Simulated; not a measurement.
# GaSiNH6: results and run times by method

GaSiNH6 (SMILES [SiH2]=[NH+][GaH3-]) has 9 atoms, and is taken here as neutral and with spin multiplicity 1. A run at the r²SCAN-D4/def2-SVP level (94 basis functions) finished in 3.9 s, on 2 threads of an AMD EPYC (Zen 3). Every run below took under ten seconds.

Neighbour distances include: Ga–N 2.08 Å, Si–N 1.64 Å, Ga–H 1.54 to 1.55 Å, Si–H 1.45 to 1.46 Å. Single points, run with an electronic-structure code. Each one ran with 2 threads of an AMD EPYC (Zen 3).
- r²SCAN-D4 (def2-SVP, 94 functions; no search from other starts): 3.9 s; energy −2272.20597 hartree
- HF (STO-3G, 38 functions): 0.80 s; energy −2243.65903 hartree

No cost ratio is given, since the runs differ in settings.

The r²SCAN-D4/def2-SVP run was launched with `dft run input.yaml --threads 2 --pin off --max-ram 4350MiB --events-out events.jsonl --progress --plain --runs-dir runs`.

Times are wall-clock times, each measured once on a host shared with other jobs, which makes it rough. The program was a development build of December 2026, and later builds may differ in speed. Unless noted, its times include a search for a lower state from other starts. The results hold for the settings shown, and need not be converged.
